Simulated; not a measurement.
# How long does CCSD(T) take for C2H7NOSi?

C2H7NOSi has 12 atoms, and is taken here as neutral and with spin multiplicity 1. A run at the CCSD(T)/def2-TZVPP level (264 basis functions) took 43 s, on 4 threads of an Intel Xeon 6985P-C.

Neighbour distances include: Si–O 1.67 Å, Si–C 1.89 to 2.27 Å, C–O 1.45 Å, C–N 1.44 Å. Single points, computed with an electronic-structure code. Each one ran with 4 threads of an Intel Xeon 6985P-C.

| Method | Basis | Energy (hartree) | Correlation energy (hartree) | HOMO–LUMO gap (eV) | Dipole (D) | Wall time | Notes |
| --- | --- | --- | --- | --- | --- | --- | --- |
| LDA | def2-TZVPP (264 functions) | −497.09299 | – | 4.29 | – | 0.75 s |  |
| BLYP-D4 | def2-TZVPP (264 functions) | −499.92545 | – | 4.43 | – | 1.1 s |  |
| B97M-V | def2-TZVPP (264 functions) | −499.87999 | – | 5.06 | – | 3.4 s |  |
| r²SCAN-D4 | def2-TZVPP (264 functions) | −499.84382 | – | 5.06 | 1.62 | 2.1 s | also forces |
| BHLYP-D4 | def2-TZVPP (264 functions) | −499.87595 | – | 8.87 | – | 1.6 s |  |
| HSE06-D4 | def2-TZVPP (264 functions) | −499.61332 | – | 5.91 | – | 1.7 s |  |
| PBE0-D4 | def2-TZVPP (264 functions) | −499.63145 | – | 6.69 | – | 1.6 s |  |
| PBE-QIDH | def2-TZVPP (264 functions) | −499.51064 | – | – | – | 3.2 s | 9 frozen orbitals |
| MP2 | x2c-TZVPPall (264 functions) | −499.76681 | −0.90560 | – | – | 5.5 s | 9 frozen orbitals; also forces |
| RPA@PBE | def2-TZVPP (264 functions) | −499.57028 | −1.48022 | – | – | 3.0 s | 9 frozen orbitals |
| CCSD(T) | def2-TZVPP (264 functions) | −499.13169 | −0.98214 | – | – | 43 s | 9 frozen orbitals |

With matching settings and hardware, PBE-QIDH/def2-TZVPP took about 3.0 times as long as BLYP-D4/def2-TZVPP, RPA@PBE/def2-TZVPP about 2.8 times and CCSD(T)/def2-TZVPP about 40 times. No ratio to BLYP-D4/def2-TZVPP is drawn for r²SCAN-D4/def2-TZVPP or MP2/x2c-TZVPPall, since the runs differ in settings.

The CCSD(T)/def2-TZVPP run was launched with `dft run in.yaml --threads 4 --pin off --events-out ev --progress --plain --max-ram 10444MiB`.

Times are wall-clock times, each measured once on a shared host, where other jobs can slow it. The program was a development build of December 2026, and later builds may differ in speed. Unless noted, its times include a search for a lower state from other starts. Results belong to these settings; their convergence is not shown here.
